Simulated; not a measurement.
# How long does B2PLYP take for C6H6?

C6H6 has 12 atoms, and is taken here with a charge of −1 and with spin multiplicity 2. A run at the B2PLYP/def2-mTZVP level (132 basis functions) took 7.0 s, on 4 threads of an Arm Neoverse V2. Every run below took under a minute.

Neighbour distances: C–C 1.33 to 1.52 Å, C–H 1.08 Å. Single point, computed with an electronic-structure code. Settings: def2-mTZVP (132 functions); unrestricted; scalar-relativistic. B2PLYP (6 frozen orbitals) took 7.0 s on 4 threads of an Arm Neoverse V2. Result: energy −231.91224 hartree.

Another geometry was used too. Neighbour distances: C–C 1.18 to 1.74 Å, C–H 1.01 to 1.26 Å. The geometry need not be a minimum. Single point, run with an electronic-structure code. Settings: pcseg-2 (264 functions); unrestricted. B97 took 22 s on 4 threads of an Arm Neoverse V2. Result: energy −231.93042 hartree.

The B2PLYP/def2-mTZVP run was launched with `dft run in.yaml --threads 4 --pin off --events-out ev --progress --plain --max-ram 10444MiB`.

Each time is the wall time of a single run on a host shared with other jobs, which makes it rough. The program was a development build of December 2026, and later builds may differ in speed. Unless noted, its times include a search for a lower state from other starts. The results hold for the settings shown, and need not be converged.
